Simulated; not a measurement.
# What HF and r²SCAN cost for AlSiH3ClF

AlSiH3ClF (SMILES [F][AlH2-][SiH+]Cl) has 7 atoms, and is taken here as neutral and with spin multiplicity 1. A run at the r²SCAN-D4/def2-SVP level (83 basis functions) finished in 1.6 s, on 2 threads of an Arm Neoverse V2. Every run below took under ten seconds.

Neighbour distances include: Si–Cl 2.00 Å, Al–Si 2.50 Å, Al–F 1.65 Å, Si–H 1.49 Å. Single points, computed with an electronic-structure code. Each run used 2 threads of an Arm Neoverse V2.
- r²SCAN-D4 (def2-SVP, 83 functions; no search from other starts): 1.6 s; energy −1093.29741 hartree, HOMO–LUMO gap 2.47 eV
- HF (STO-3G, 35 functions): 0.12 s; energy −1078.99356 hartree

No cost ratio is given, since the runs differ in settings.

The r²SCAN-D4/def2-SVP run was launched with `dft run input.yaml --threads 2 --pin off --max-ram 4350MiB --events-out events.jsonl --progress --plain --runs-dir runs`.

Each time is the wall time of a single run on a host shared with other jobs, which makes it rough. The times of the program are those of a development build of December 2026. Unless noted, its times include a search for a lower state from other starts. Results belong to these settings; their convergence is not shown here.
